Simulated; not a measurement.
# C2H5FGeO: results and run times by method

C2H5FGeO (SMILES C=C[O][GeH2][F]) has 10 atoms, and is taken here as neutral and with spin multiplicity 3, which need not be its ground state. A run at the RPA@HF/def2-TZVP level (202 basis functions) finished in 6.0 s, on 4 threads of an Arm Neoverse V1. Every run below took under a minute.

Neighbour distances include: Ge–F 1.74 Å, Ge–O 1.77 Å, C–O 1.35 Å, C–C 1.33 Å. Single points, computed with an electronic-structure code. Each run used 4 threads of an Arm Neoverse V1.
- CAM-B3LYP (cc-pVTZ-DK, 233 functions; restricted open-shell; also forces): 45 s; energy −2353.27872 hartree, dipole 1.91 D
- RPA@HF (def2-TZVP, 202 functions; 13 frozen orbitals; unrestricted): 6.0 s; energy −2329.49443 hartree, correlation energy −1.17141 hartree

No cost ratio is given, since the runs differ in settings.

The RPA@HF/def2-TZVP run was launched with `dft run in.yaml --threads 4 --pin off --events-out ev --progress --plain --max-ram 10444MiB`.

Each time is the wall time of a single run on a shared host, where other jobs can slow it. The program was a development build of December 2026, and later builds may differ in speed. Unless noted, its times include a search for a lower state from other starts. Results belong to these settings; their convergence is not shown here.
